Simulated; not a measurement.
# NbAl31P32: results and run times by method

The system is a supercell of composition NbAl31P32 with a charge of −1 per cell. A run at the HSE06 level (64 atoms, 1×1×1 shifted k mesh) finished in 39 s, on one NVIDIA GB300 GPU and 8 threads of an Arm Neoverse V2.

Cell: 64 atoms, edges of 10.940 Å, angles of 90°, 20.46 Å³ per atom. Single point with forces, populations and analysis of states, run with an electronic-structure code. Settings: plane waves to 420 eV with PAW; a 1×1×1 shifted k mesh; spin-polarised; symmetry off; total moment held. HSE06 took 39 s on one NVIDIA GB300 GPU and 8 threads of an Arm Neoverse V2. Result: largest force 0.456 eV/Å.

At one k point in this cell, the results of HSE06 may be off.

Starting cell: 64 atoms, edges of 10.940 Å, angles of 90°, 20.46 Å³ per atom. Its atoms' positions may differ from those above. Relaxation of the atoms, run with an electronic-structure code. Further output: populations. Settings: plane waves to 420 eV with PAW; a 1×1×1 shifted k mesh; spin-polarised; symmetry off. PBEsol took 13 s on one NVIDIA GB300 GPU and 8 threads of an Arm Neoverse V2. Result: gap 0.17 eV, net moment 3.00 μB.

The HSE06 run was launched with `dft run in.yaml --threads 8 --pin off --max-ram 118750MiB --runs-dir r --events-out ev --progress --plain --backend cuda --devices 0,`.

Times are wall-clock times, each measured once on a shared host, where other jobs can slow it. Other jobs may have used the GPU too. The times of the program are those of a development build of December 2026. With spin, its times can include a search for a lower state. Gaps lie between the cell's highest filled and lowest empty level on the k mesh. The results hold for the settings shown, and need not be converged.
